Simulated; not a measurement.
# The cost of calculations on C3H12Si3

C3H12Si3 (SMILES C=C[SiH](C)[SiH2][SiH3]) has 18 atoms, and is taken here as neutral and with spin multiplicity 1. A run at the CCSD(T)/def2-SVP level (156 basis functions) took 79 s, on 2 threads of an AMD EPYC (Zen 3).

Neighbour distances include: Si–Si 2.36 to 2.37 Å, Si–C 1.88 to 1.89 Å, C–C 1.34 Å, Si–H 1.49 to 1.50 Å. Single points, computed with an electronic-structure code. Each one ran with 2 threads of an AMD EPYC (Zen 3).
- MP2 (def2-TZVPP, 387 functions; 18 frozen orbitals): 39 s; energy −988.33120 hartree, correlation energy −0.88149 hartree
- CCSD(T) (def2-SVP, 156 functions; 18 frozen orbitals): 79 s; energy −987.85140 hartree, correlation energy −0.83906 hartree

No ratio is drawn from the two times, since the runs differ in settings.

Another geometry was used too. Neighbour distances include: Si–Si 2.32 to 2.33 Å, Si–C 1.89 to 1.91 Å, C–C 1.32 Å, Si–H 1.47 to 1.48 Å. Single point, computed with an electronic-structure code. Settings: def2-SVP (156 functions); no search from other starts. r²SCAN-D4 took 5.7 s on 2 threads of an AMD EPYC (Zen 3). Result: energy −989.47563 hartree, HOMO–LUMO gap 5.40 eV.

The CCSD(T)/def2-SVP run was launched with `dft run input.yaml --threads 2 --pin off --max-ram 5220MiB --events-out events.jsonl --progress --plain --runs-dir runs`.

Each time is the wall time of a single run on a host shared with other jobs, which makes it rough. The program was a development build of December 2026, and later builds may differ in speed. Unless noted, its times include a search for a lower state from other starts. Results belong to these settings; their convergence is not shown here.
